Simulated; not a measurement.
# How long does HSE06 take for Hg7Cd9Te16?

The system is an interface cell of composition Hg7Cd9Te16. A run at the HSE06 level (32 atoms, 4×4×1 k mesh) finished in 4.4 min, on one NVIDIA H100 GPU and 4 threads of an AMD EPYC 7R13 (Zen 3). Every run below took under five minutes.

Cell: 32 atoms, edges of 4.589, 4.589 and 52.075 Å, angles of 90°. Single point with forces, populations and analysis of states, computed with an electronic-structure code. Settings: plane waves to 420 eV with PAW; a 4×4×1 k mesh; no spin polarisation. HSE06 took 4.4 min on one NVIDIA H100 GPU and 4 threads of an AMD EPYC 7R13 (Zen 3). Result: gap 0.48 eV, largest force 0.027 eV/Å.

Another structure of this composition, at the start: 32 atoms, edges of 4.589, 4.589 and 52.042 Å, angles of 90°. Relaxation of the atoms and part of the cell, computed with an electronic-structure code. Further output: populations and fields on a grid. Settings: plane waves to 420 eV with PAW; a 6×6×1 k mesh; no spin polarisation. PBEsol took 46 s on one NVIDIA H100 GPU and 4 threads of an AMD EPYC 7R13 (Zen 3). Result: no gap.

The HSE06 run was launched with `dft run in.yaml --threads 4 --pin off --max-ram 61750MiB --runs-dir r --events-out ev --progress --plain --backend cuda --devices 0, --max-vram 37GiB`.

Each time is the wall time of a single run on a host shared with other jobs, which makes it rough. Other jobs may have used the GPU too. The times of the program are those of a development build of December 2026. Gaps lie between the cell's highest filled and lowest empty level on the k mesh. Results belong to these settings; their convergence is not shown here.
